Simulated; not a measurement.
# The cost of calculations on HfS3

The system is a crystal of composition HfS3. A relaxation of cell and atoms at the r²SCAN+rVV10 level (8 atoms, 4×4×4 k mesh) needed 1.8 min, on 4 threads of an Arm Neoverse V1.

Starting cell: 8 atoms, space group C2/m, edges of 5.985, 5.985 and 5.091 Å, angles of 91.9°, 91.9° and 115.5°, 20.53 Å³ per atom. Relaxation of cell and atoms, run with an electronic-structure code. Settings: plane waves to 500 eV with PAW; a 4×4×4 k mesh; no spin polarisation. r²SCAN+rVV10 took 1.8 min on 4 threads of an Arm Neoverse V1. Result: relaxed volume 21.49 Å³/atom, gap 1.03 eV.

Starting cell: 8 atoms, space group C2/m, edges of 5.775, 5.775 and 6.103 Å, angles of 98.8°, 98.8° and 120°, 20.99 Å³ per atom. Relaxation of cell and atoms, run with an electronic-structure code. Settings: plane waves to 420 eV with PAW; a 4×4×4 k mesh; no spin polarisation. PBEsol took 59 s on 4 threads of an Arm Neoverse V1. Result: relaxed volume 20.53 Å³/atom, gap 0.77 eV.

The r²SCAN+rVV10 run was launched with `dft run input.yaml --threads 4 --pin off --max-ram 4608MiB --backend cpu --events-out ev --progress --plain --runs-dir out`.

Each time is the wall time of a single run on a host shared with other jobs, which makes it rough. The times of the program are those of a development build of December 2026. Gaps are read on the k mesh, which can miss the band edges. Results belong to these settings; their convergence is not shown here.
